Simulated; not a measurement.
# How long does HSE06 take for CaB15N15?

The system is a supercell of composition CaB15N15 with a charge of −1 per cell. A run at the HSE06 level (31 atoms, 1×1×1 shifted k mesh) took 18 s, on 8 threads of an Arm Neoverse V2, building on an earlier run. Every run below took under a minute.

Cell: 31 atoms, edges of 6.277 Å, angles of 109.5°, 6.14 Å³ per atom. Single points with forces, run with an electronic-structure code. Settings: a 1×1×1 shifted k mesh; spin-polarised; total moment held. Each one ran with 8 threads of an Arm Neoverse V2.
- PBE (plane waves to 550 eV with PAW (an earlier set)): 2.5 s; gap 1.18 eV, largest force 0.041 eV/Å, net moment 1.00 μB
- r²SCAN (plane waves to 500 eV with PAW (an earlier set)): 4.1 s; gap 1.66 eV, largest force 0.189 eV/Å, net moment 1.00 μB
- HSE06 (plane waves to 420 eV with PAW (an earlier set); started from an earlier run; also populations, field gradients and analysis of states): 18 s; gap 2.43 eV, largest force 0.214 eV/Å, net moment 1.00 μB

No ratio to PBE is drawn for r²SCAN or HSE06, since the runs differ in settings. At one k point in this cell, the results of HSE06 may be off.

The HSE06 run was launched with `dft run input.yaml --threads 8 --pin off --max-ram 19783MiB --backend cpu --events-out ev --progress --plain --runs-dir out`.

Times are wall-clock times, each measured once on a host shared with other jobs, which makes it rough. The times of the program are those of a development build of December 2026. With spin, its times can include a search for a lower state. Gaps lie between the cell's highest filled and lowest empty level on the k mesh. The 1×1×1 mesh is coarse, and a denser one would cost more. The results hold for the settings shown, and need not be converged.
